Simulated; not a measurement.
Timings for Lu2LaN3: PBE and r²SCAN

The system is a crystal of composition Lu2LaN3. A run at the r²SCAN level (6 atoms, 12×12×4 k mesh) finished in 35 s, on 1 thread of an Intel Xeon at 2.7 GHz.

Cell: 6 atoms, space group P-3m1, edges of 3.483, 3.483 and 8.627 Å, angles of 90°, 90° and 120°, 15.10 Å³ per atom. Single points with forces and stress, computed with an electronic-structure code. Settings: a 12×12×4 k mesh; no spin polarisation. Each run used 1 thread of an Intel Xeon at 2.7 GHz.

Method  Basis        Gap (eV)  Pressure (GPa)  Largest force (eV/Å)  Wall time  Notes
PBE     PAW, 420 eV  none      0.0             0.001                 87 s       also bands on a path, DOS, Bader charges, populations and fields on a grid
r²SCAN  PAW, 500 eV  0.31      −1.9            0.060                 35 s

No cost ratio is given, since the runs differ in settings.

The r²SCAN run was launched with:
    dft run input.yaml --threads 1 --pin off --max-ram 2560MiB --backend cpu --events-out ev --progress --plain --runs-dir out

Times are wall-clock times, each measured once on a host shared with other jobs, which makes it rough. The times of the program are those of a development build of December 2026. Gaps are read on the k mesh, which can miss the band edges. The results hold for the settings shown, and need not be converged.
